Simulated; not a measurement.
# What HF and r²SCAN cost for CH4BIMg

CH4BIMg has 8 atoms, and is taken here as neutral and with spin multiplicity 1. A run at the r²SCAN-D4/def2-SVP level (92 basis functions) finished in 6.9 s, on 1 thread of an AMD EPYC (Zen 3). Every run below took under ten seconds.

Neighbour distances include: Mg–I 2.87 Å, C–I 2.20 Å, Mg–C 2.22 Å, Mg–B 2.30 Å. Single points, computed with an electronic-structure code. Each run used 1 thread of an AMD EPYC (Zen 3).
- r²SCAN-D4 (def2-SVP, 92 functions; no search from other starts; core potential): 6.9 s; energy −563.03405 hartree
- HF (STO-3G, 50 functions): 1.5 s; energy −7111.89947 hartree

No ratio is drawn from the two times, since the runs differ in settings.

The r²SCAN-D4/def2-SVP run was launched with `dft run input.yaml --threads 1 --pin off --max-ram 2610MiB --events-out events.jsonl --progress --plain --runs-dir runs`.

Each time is the wall time of a single run on a host shared with other jobs, which makes it rough. The times of the program are those of a development build of December 2026. Unless noted, its times include a search for a lower state from other starts. Results belong to these settings; their convergence is not shown here.
